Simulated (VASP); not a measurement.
# What PBE and r²SCAN cost for PtSb3

The system is a crystal of composition PtSb3. A relaxation of cell and atoms at the r²SCAN level (4 atoms, 10×10×10 k mesh) needed 12 min in VASP, with 1 MPI rank on an Intel Xeon.

Starting cell: 4 atoms, space group Pm-3m, edges of 4.588 Å, angles of 90°, 24.14 Å³ per atom. Relaxations of cell and atoms, run with VASP 6.6.1. Settings: plane waves to 600 eV with PAW (Pt, Sb); a 10×10×10 k mesh; no spin polarisation.
- PBE: 5.7 min with 1 MPI rank on an Intel Xeon Platinum 8259CL (Cascade Lake); relaxed volume 23.58 Å³/atom, no gap
- r²SCAN: 12 min with 1 MPI rank on an Intel Xeon; relaxed volume 23.20 Å³/atom, no gap

No ratio is drawn from the two times, since the runs differ in hardware and settings. The cell relaxes to 23.20 Å³ per atom with r²SCAN, against 23.58 with PBE. The time of r²SCAN includes a first step with PBE, which took 49 s.

Each step of the r²SCAN run was launched with `mpirun -np 1 vasp_std > vasp.out`.

Each time is the wall time of a single run on a host shared with other jobs, which makes it rough. Results belong to these settings; their convergence is not shown here.
